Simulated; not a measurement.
# CH3GaN: results and run times by method

CH3GaN has 6 atoms, and is taken here as neutral and with spin multiplicity 2. A run at the CCSD(T)/def2-TZVPPD level (179 basis functions) took 6.7 min, on 4 threads of an Arm Neoverse V1, building on an earlier run.

Neighbour distances: Ga–C 2.04 Å, C–N 1.17 Å, Ga–H 1.61 Å. Single points, computed with an electronic-structure code. Settings: unrestricted; no search from other starts; started from an earlier run. Hardware for each run: 4 threads of an Arm Neoverse V1.
- PBE-D4 (def2-TZVPD, 155 functions): 2.1 s; energy −2019.00488 hartree
- r²SCAN-D4 (def2-TZVPD, 155 functions): 8.5 s; energy −2019.34420 hartree
- PBE0-D4 (def2-TZVPD, 155 functions): 5.5 s; energy −2019.03365 hartree
- CCSD(T) (def2-TZVPPD, 179 functions; 11 frozen orbitals): 6.7 min; energy −2017.82312 hartree, correlation energy −0.62110 hartree

No ratio to PBE-D4/def2-TZVPD is drawn for r²SCAN-D4/def2-TZVPD, PBE0-D4/def2-TZVPD or CCSD(T)/def2-TZVPPD, because of different settings or a start from an earlier run.

The CCSD(T)/def2-TZVPPD run was launched with `dft run in.yaml --threads 4 --pin off --events-out ev --progress --plain --max-ram 3916MiB`.

Each time is the wall time of a single run on a shared host, where other jobs can slow it. The program was a development build of December 2026, and later builds may differ in speed. Results belong to these settings; their convergence is not shown here.
